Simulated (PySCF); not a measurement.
# C2F6NO4S2 at 3 levels of theory: results, times and hardware

C2F6NO4S2 has 15 atoms, and is taken here with a charge of −1 and with spin multiplicity 1. An NMR calculation at the B3LYP/pcSseg-1 level (269 basis functions) needed 3.5 min in PySCF, on 1 thread of an Intel Xeon Platinum 8375C (Ice Lake). Every run below took under five minutes.

Neighbour distances include: S–S 2.60 Å, S–O 1.43 Å, N–S 1.58 Å, C–S 1.91 Å. NMR calculations, computed with PySCF 2.14.0 (with in-house routines). Settings: pcSseg-1 (269 functions); density fitting. Each one ran with 1 thread of an Intel Xeon Platinum 8375C (Ice Lake).
- PBE: 4.0 min; mean C shielding 42.9 ppm, HOMO–LUMO gap 6.66 eV
- B3LYP: 3.5 min; mean C shielding 44.8 ppm, HOMO–LUMO gap 8.73 eV
- PBE0: 2.5 min; mean C shielding 52.7 ppm, HOMO–LUMO gap 9.27 eV

No ratio to PBE is drawn for B3LYP or PBE0, because of possibly different loads on the hosts. A busy host probably lengthened the runs of PBE, B3LYP and PBE0.

Times are wall-clock times, each measured once on a shared host, where other jobs can slow it. The results hold for the settings shown, and need not be converged.
